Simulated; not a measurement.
# Timings for C2H4AlCl: PBE, CCSD(T) and more

C2H4AlCl has 8 atoms, and is taken here as neutral and with spin multiplicity 1. A run at the CCSD(T)/def2-TZVPP level (202 basis functions) needed 71 s, on 2 threads of an Arm Neoverse V1.

Neighbour distances: Al–Cl 2.10 Å, C–C 1.20 Å, Al–H 1.57 Å, C–H 1.06 to 1.07 Å. No bond of normal length joins AlH2Cl and C2H2, which come within 2.78 Å. Single points, run with an electronic-structure code. Settings: def2-TZVPP (202 functions). Each one ran with 2 threads of an Arm Neoverse V1.
- PBE-D4: 2.5 s; energy −780.82656 hartree
- r²SCAN-D4: 4.9 s; energy −781.15273 hartree
- B3LYP-D4: 3.3 s; energy −781.31859 hartree
- PBE0-D4: 3.6 s; energy −780.89473 hartree, HOMO–LUMO gap 6.55 eV
- ωB97M-V: 10 s; energy −781.18470 hartree
- CCSD(T) (12 frozen orbitals): 71 s; energy −780.16706 hartree, correlation energy −0.65205 hartree

At the same numerical settings on the same kind of machine, r²SCAN-D4 took about 2.0 times as long as PBE-D4, ωB97M-V about 4.1 times and CCSD(T) about 29 times.

The CCSD(T) run was launched with `dft run in.yaml --threads 2 --pin off --events-out ev --progress --plain --max-ram 4352MiB`.

Each time is the wall time of a single run on a shared host, where other jobs can slow it. The program was a development build of December 2026, and later builds may differ in speed. Unless noted, its times include a search for a lower state from other starts. Results belong to these settings; their convergence is not shown here.
